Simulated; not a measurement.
What PBE and CCSD(T) cost for ZrHOCl3

ZrHOCl3 has 6 atoms, and is taken here as neutral and with spin multiplicity 3, which need not be its ground state. A run at the CCSD(T)/def2-SVP level (104 basis functions) needed 58 s, on 2 threads of an Arm Neoverse V2.

Neighbour distances: Zr–Cl 2.35 Å, Zr–O 1.89 Å, O–H 0.97 Å. Single points, run with an electronic-structure code. Settings: def2-TZVP (188 functions); unrestricted; no search from other starts; core potential. Each one ran with 4 threads of an Arm Neoverse V1.

Method     Energy (hartree)  Wall time  Notes
PBE-D4     −1503.06388       12 s       started from an earlier run
r²SCAN-D4  −1503.58081       34 s       started from an earlier run
PBE0-D4    −1503.13017       38 s

No ratio to PBE-D4 is drawn for r²SCAN-D4 or PBE0-D4, because of different settings or a start from an earlier run.

Another geometry was used too. Neighbour distances: Zr–Cl 2.36 to 2.56 Å, Zr–O 1.89 Å, O–H 0.96 Å. Single points, computed with an electronic-structure code. Settings: unrestricted; core potential. Each run used 2 threads of an Arm Neoverse V2.

Method   Basis                       Energy (hartree)  Correlation energy (hartree)  Wall time  Notes
MP2      def2-TZVPP (227 functions)  −1501.86981       −1.12216                      45 s       16 frozen orbitals
CCSD(T)  def2-SVP (104 functions)    −1501.03349       −0.85985                      58 s       16 frozen orbitals

No cost ratio is given, since the runs differ in settings.

The CCSD(T)/def2-SVP run was launched with:
    dft run input.yaml --threads 2 --pin off --max-ram 5220MiB --events-out events.jsonl --progress --plain --runs-dir runs

Each time is the wall time of a single run on a host shared with other jobs, which makes it rough. The program was a development build of December 2026, and later builds may differ in speed. Unless noted, its times include a search for a lower state from other starts. Results belong to these settings; their convergence is not shown here.
